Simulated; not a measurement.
# Timings for CH6AlClGe: HF and r²SCAN

CH6AlClGe has 10 atoms, and is taken here as neutral and with spin multiplicity 1. A run at the r²SCAN-D4/def2-SVP level (112 basis functions) took 1.2 s, on 2 threads of an Intel Xeon 6975P-C (Granite Rapids). Every run below took under ten seconds.

Neighbour distances include: Al–Ge 2.72 Å, Ge–C 2.02 Å, Al–Cl 2.02 Å, Al–H 1.54 to 1.70 Å. Single points, run with an electronic-structure code. Hardware for each run: 2 threads of an Intel Xeon 6975P-C (Granite Rapids).
- r²SCAN-D4 (def2-SVP, 112 functions; no search from other starts): 1.2 s; energy −2820.79075 hartree, HOMO–LUMO gap 3.91 eV
- HF (STO-3G, 47 functions): 0.20 s; energy −2786.26611 hartree

No ratio is drawn from the two times, since the runs differ in settings.

The r²SCAN-D4/def2-SVP run was launched with `dft run input.yaml --threads 2 --pin off --max-ram 4350MiB --events-out events.jsonl --progress --plain --runs-dir runs`.

Each time is the wall time of a single run on a shared host, where other jobs can slow it. The program was a development build of December 2026, and later builds may differ in speed. Unless noted, its times include a search for a lower state from other starts. The results hold for the settings shown, and need not be converged.
